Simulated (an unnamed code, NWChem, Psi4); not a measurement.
MgNH3: results and run times by method

MgNH3 (SMILES [NH2][MgH]) has 5 atoms, and is taken here as neutral and with spin multiplicity 1. A run at the CCSD(T)/def2-TZVPP level (105 basis functions) finished in 18 s in the unnamed code, on 1 thread of an Intel Xeon Platinum 8259CL (Cascade Lake).

Neighbour distances: Mg–N 1.89 Å, Mg–H 1.70 Å, N–H 1.01 Å. Single points, run with the unnamed code. Settings: def2-TZVPP (105 functions). Each one ran with 1 thread of an Intel Xeon Platinum 8259CL (Cascade Lake).

Method   Energy (hartree)  Correlation energy (hartree)  HOMO–LUMO gap (eV)  Wall time  Notes
PBE      −256.45914        –                             3.78                4.8 s
revPBE   −256.59511        –                             3.79                4.8 s
r²SCAN   −256.59628        –                             4.54                6.9 s
HF       −255.82610        –                             11.19               2.5 s
B3LYP    −256.68551        –                             5.31                5.1 s
PBE0     −256.48175        –                             5.82                5.1 s
ωB97M-V  −256.61680        –                             9.46                27 s
B2PLYP   −256.54685        –                             –                   6.9 s      2 frozen orbitals
MP2      −256.25833        −0.43223                      –                   2.9 s      2 frozen orbitals
RPA@PBE  −256.50160        −0.69282                      –                   8.4 s      2 frozen orbitals
CCSD(T)  −256.28982        −0.46372                      –                   18 s       2 frozen orbitals

At the same numerical settings on the same kind of machine, ωB97M-V took about 5.6 times as long as PBE, B2PLYP about 1.4 times and MP2 about 0.60 times. A ratio under one can come from fewer iterations or a quieter host. No ratio to PBE is drawn for RPA@PBE or CCSD(T), because of different settings or searches for a lower state. MP2 gives 93 % of the correlation energy of CCSD(T).

The geometry is the same as above. Single points, run with Psi4 1.11.

Method      Basis                             Energy (hartree)  Correlation energy (hartree)  HOMO–LUMO gap (eV)  Dipole (D)  Notes
ωB97X-V     def2-TZVPP (105 functions)        −256.60288        –                             9.96                0.81
DSD-PBEP86  def2-TZVPP (105 functions)        −256.37857        –                             –                   –           2 frozen orbitals; density fitting for correlation
MP2         heavy-aug-cc-pVDZ (65 functions)  −256.54933        −0.23077                      –                   –           6 frozen orbitals; ZORA; density fitting; density fitting for correlation
MP3         def2-TZVPP (105 functions)        −256.27494        −0.44884                      –                   –           2 frozen orbitals

No ratio to ωB97X-V/def2-TZVPP is drawn for DSD-PBEP86/def2-TZVPP, MP2/heavy-aug-cc-pVDZ or MP3/def2-TZVPP, since the runs differ in hardware or settings.

The geometry is the same as above. Single points, computed with NWChem 7.3.0.

Method  Basis                     Energy (hartree)  Dipole (D)  Notes
SVWN5   def2-TZVP (81 functions)  −255.23416        0.84
TPSS    pcseg-1                   −256.62559        –           also forces
PW6B95  pc-2 (91 functions)       −256.93253        0.69        density fitting with weigend coulomb fitting; also forces

No ratio to SVWN5/def2-TZVP is drawn for TPSS/pcseg-1 or PW6B95/pc-2, since the runs differ in hardware or settings.

The CCSD(T)/def2-TZVPP run was launched with:
    dft run molecule.yaml --threads 1 --pin off --max-ram 2610MiB --events-out events.jsonl --progress --plain --runs-dir runs

Times are wall-clock times, each measured once on a host shared with other jobs, which makes it rough. The unnamed code was a development build of December 2026, and later builds may differ in speed. Unless noted, its times include a search for a lower state from other starts. The results hold for the settings shown, and need not be converged.
